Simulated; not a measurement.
# What PBE and CCSD(T) cost for CH2BMgN

CH2BMgN (SMILES [MgH][C]1=BN1) has 6 atoms, and is taken here as neutral and with spin multiplicity 1. A run at the CCSD(T)/def2-TZVPP level (153 basis functions) took 29 s, on 2 threads of an Arm Neoverse V1. Every run below took under a minute.

Neighbour distances include: Mg–C 2.06 Å, C–N 1.28 Å, B–N 1.48 Å, B–C 1.65 Å. Single points, run with an electronic-structure code. Settings: def2-TZVPP (153 functions). Each run used 2 threads of an Arm Neoverse V1.

| Method | Energy (hartree) | Correlation energy (hartree) | HOMO–LUMO gap (eV) | Wall time | Notes |
| --- | --- | --- | --- | --- | --- |
| PBE-D4 | −318.58865 | – | – | 1.8 s |  |
| r²SCAN-D4 | −318.76527 | – | – | 3.3 s |  |
| B3LYP-D4 | −318.90077 | – | – | 2.0 s |  |
| PBE0-D4 | −318.61369 | – | 2.51 | 1.9 s |  |
| ωB97M-V | −318.81719 | – | – | 7.0 s |  |
| CCSD(T) | −318.34830 | −0.68580 | – | 29 s | 4 frozen orbitals |

At the same numerical settings on the same kind of machine, r²SCAN-D4 took about 1.9 times as long as PBE-D4, ωB97M-V about 4.0 times and CCSD(T) about 17 times.

The CCSD(T) run was launched with `dft run in.yaml --threads 2 --pin off --events-out ev --progress --plain --max-ram 4352MiB`.

Each time is the wall time of a single run on a host shared with other jobs, which makes it rough. The times of the program are those of a development build of December 2026. Unless noted, its times include a search for a lower state from other starts. Results belong to these settings; their convergence is not shown here.
